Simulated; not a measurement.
# How long does CCSD(T) take for Be5S4?

Be5S4 has 9 atoms, and is taken here with a charge of +1 and with spin multiplicity 2. A run at the CCSD(T)/def2-SVP level (117 basis functions) finished in 71 s, on 4 threads of an Intel Xeon at 2.5 GHz, building on an earlier run. Every run below took under five minutes.

Neighbour distances: Be–S 1.87 to 2.08 Å. Single points, run with an electronic-structure code. Settings: unrestricted; no search from other starts; started from an earlier run. Each one ran with 4 threads of an Intel Xeon at 2.5 GHz.

| Method | Basis | Energy (hartree) | Correlation energy (hartree) | Wall time | Notes |
| --- | --- | --- | --- | --- | --- |
| PBE-D4 | def2-TZVP (243 functions) | −1665.78580 | – | 17 s | also forces |
| B97M-V | def2-TZVP (243 functions) | −1666.32130 | – | 40 s |  |
| r²SCAN-D4 | def2-TZVP (243 functions) | −1666.47082 | – | 27 s |  |
| HF | def2-TZVP (243 functions) | −1663.47595 | – | 23 s |  |
| PBE0-D4 | def2-TZVP (243 functions) | −1665.94320 | – | 30 s |  |
| B2PLYP | def2-TZVP (243 functions) | −1666.05288 | – | 29 s | 20 frozen orbitals |
| MP2 | def2-TZVP (243 functions) | −1664.43226 | −0.95630 | 20 s | 20 frozen orbitals |
| CCSD(T) | def2-SVP (117 functions) | −1663.51263 | −0.68480 | 71 s | 20 frozen orbitals |

No ratio to PBE-D4/def2-TZVP is drawn for the higher levels, since the runs differ in settings.

The CCSD(T)/def2-SVP run was launched with `dft run in.yaml --threads 4 --pin off --events-out ev --progress --plain --max-ram 4787MiB`.

Each time is the wall time of a single run on a shared host, where other jobs can slow it. The program was a development build of December 2026, and later builds may differ in speed. The results hold for the settings shown, and need not be converged.
